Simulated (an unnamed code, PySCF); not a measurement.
How long does CCSD(T) take for C4H8FNO?

C4H8FNO (SMILES CCC(F)C(N)=O) has 15 atoms, and is taken here as neutral and with spin multiplicity 1. A run at the CCSD(T)/def2-SVP level (138 basis functions) needed 32 s in the unnamed code, on 4 threads of an Arm Neoverse V1. Every run below took under a minute.

Neighbour distances include: C–F 1.39 Å, C–O 1.21 Å, C–N 1.35 Å, C–C 1.51 to 1.53 Å. Single points, computed with the unnamed code. Hardware for each run: 4 threads of an Arm Neoverse V1.

Method   Basis                       Energy (hartree)  Correlation energy (hartree)  Wall time  Notes
MP2      def2-TZVPP (329 functions)  −386.42353        −1.35910                      8.4 s      7 frozen orbitals
CCSD(T)  def2-SVP (138 functions)    −385.78251        −1.16981                      32 s       7 frozen orbitals

No ratio is drawn from the two times, since the runs differ in settings.

Another geometry was used too. Neighbour distances include: C–F 1.39 Å, C–O 1.21 Å, C–N 1.34 Å, C–C 1.52 to 1.53 Å. TDDFT calculation with polarisability and fields on a grid, computed with PySCF 2.14.0 (with in-house routines). Settings: def2-SVPD (210 functions); density fitting; PBE0 (6 singlets and 2 triplets). Result: lowest singlet excitation 5.77 eV, HOMO–LUMO gap 7.97 eV.

Neighbour distances include: C–F 1.39 Å, C–O 1.21 Å, C–N 1.34 Å, C–C 1.52 to 1.53 Å. Single point, computed with the unnamed code. Settings: def2-SVP (138 functions); no search from other starts. r²SCAN-D4 took 1.7 s on 4 threads of an Arm Neoverse V1. Result: energy −386.59057 hartree.

The CCSD(T)/def2-SVP run was launched with:
    dft run input.yaml --threads 4 --pin off --max-ram 7830MiB --events-out events.jsonl --progress --plain --runs-dir runs

Times are wall-clock times, each measured once on a shared host, where other jobs can slow it. The unnamed code was a development build of December 2026, and later builds may differ in speed. Unless noted, its times include a search for a lower state from other starts. The results hold for the settings shown, and need not be converged.
